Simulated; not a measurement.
# InI2Br: results and run times by method

The system is a periodic cell of composition InI2Br. A run at the HSE06 level (8 atoms, 4×4×2 k mesh) took 5.0 min, on 4 threads of an Intel Xeon 6975P-C (Granite Rapids). Every run below took under ten minutes.

Cell: 8 atoms, space group P1, edges of 7.040, 7.129 and 7.801 Å, angles of 90.7°, 115.9° and 119.4°, 36.69 Å³ per atom. Single points with forces, stress and bands on a path, computed with an electronic-structure code. Settings: no spin polarisation. Each run used 4 threads of an Intel Xeon 6975P-C (Granite Rapids).

| Method | Basis | k mesh | Gap (eV) | Pressure (GPa) | Largest force (eV/Å) | Wall time | Notes |
| --- | --- | --- | --- | --- | --- | --- | --- |
| PBE | PAW, 420 eV | 6×4×4 | 1.75 | 1.8 | 0.143 | 18 s |  |
| r²SCAN | PAW, 500 eV | 6×4×4 | 2.10 | 0.8 | 0.012 | 27 s | also fields on a grid |
| HSE06 | PAW, 420 eV | 4×4×2 | 2.63 | 0.6 | 0.146 | 5.0 min | also fields on a grid |
| PBE0 | PAW, 420 eV | 4×4×2 | 3.32 | 0.5 | 0.157 | 5.1 min | also fields on a grid |

No ratio to PBE is drawn for r²SCAN, HSE06 or PBE0, since the runs differ in settings.

Starting cell: 8 atoms, space group P1, edges of 7.052, 7.134 and 7.773 Å, angles of 90.7°, 116.1° and 119.5°, 36.55 Å³ per atom. Relaxation of cell and atoms, computed with an electronic-structure code. Further output: fields on a grid. Settings: plane waves to 500 eV with PAW; a 4×4×4 k mesh; no spin polarisation. r²SCAN+rVV10 took 2.7 min on 4 threads of an Intel Xeon 6975P-C (Granite Rapids). Result: relaxed volume 36.69 Å³/atom, gap 2.08 eV.

The HSE06 run was launched with `dft run input.yaml --threads 4 --pin off --max-ram 5529MiB --backend cpu --events-out ev --progress --plain --runs-dir out`.

Each time is the wall time of a single run on a host shared with other jobs, which makes it rough. The program was a development build of December 2026, and later builds may differ in speed. Gaps are read on the k mesh, which can miss the band edges. The results hold for the settings shown, and need not be converged.
